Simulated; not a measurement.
# Timings for C5H6NOP: r²SCAN, CCSD(T) and more

C5H6NOP (SMILES CC(=O)c1cpc[nH]1) has 14 atoms, and is taken here as neutral and with spin multiplicity 1. A run at the CCSD(T)/def2-SVP level (146 basis functions) took 36 s, on 4 threads of an Arm Neoverse V1. Every run below took under a minute.

Neighbour distances include: C–P 1.74 to 1.76 Å, C–O 1.22 Å, C–N 1.34 to 1.37 Å, C–C 1.38 to 1.50 Å. Single points, computed with an electronic-structure code. Hardware for each run: 4 threads of an Arm Neoverse V1.
- MP2 (def2-TZVPP, 343 functions; 12 frozen orbitals): 12 s; energy −664.39324 hartree, correlation energy −1.38183 hartree
- CCSD(T) (def2-SVP, 146 functions; 12 frozen orbitals): 36 s; energy −663.74292 hartree, correlation energy −1.21544 hartree

No cost ratio is given, since the runs differ in settings.

Another geometry was used too. Neighbour distances include: C–P 1.73 to 1.75 Å, C–O 1.21 Å, C–N 1.35 to 1.36 Å, C–C 1.38 to 1.52 Å. Single point, run with an electronic-structure code. Settings: def2-SVP (146 functions); no search from other starts. r²SCAN-D4 took 2.2 s on 4 threads of an Arm Neoverse V1. Result: energy −664.92246 hartree.

The CCSD(T)/def2-SVP run was launched with `dft run input.yaml --threads 4 --pin off --max-ram 7830MiB --events-out events.jsonl --progress --plain --runs-dir runs`.

Times are wall-clock times, each measured once on a shared host, where other jobs can slow it. The program was a development build of December 2026, and later builds may differ in speed. Unless noted, its times include a search for a lower state from other starts. The results hold for the settings shown, and need not be converged.
